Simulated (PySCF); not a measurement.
# What KT2 and PBE0 cost for C6H21N3OSi2

C6H21N3OSi2 has 33 atoms, and is taken here as neutral and with spin multiplicity 1. An NMR calculation at the PBE0/pcSseg-1 level (323 basis functions) needed 58 s in PySCF, on 2 threads of an AMD EPYC 9R45 (Zen 5).

Neighbour distances include: Si–O 1.65 to 1.67 Å, Si–N 1.72 to 1.73 Å, C–N 1.44 Å, Si–H 1.49 to 1.50 Å. NMR calculations, run with PySCF 2.14.0 (with in-house routines). Settings: pcSseg-1 (323 functions); density fitting. Hardware for each run: 2 threads of an AMD EPYC 9R45 (Zen 5).
- KT2: 66 s; mean C shielding 144.1 ppm, mean H shielding 28.23 ppm, HOMO–LUMO gap 4.34 eV
- PBE0 (also field gradients and fields on a grid): 58 s; mean C shielding 146.9 ppm, mean H shielding 28.46 ppm, HOMO–LUMO gap 6.59 eV

No cost ratio is given, since the runs differ in settings.

Each time is the wall time of a single run on a shared host, where other jobs can slow it. The results hold for the settings shown, and need not be converged.
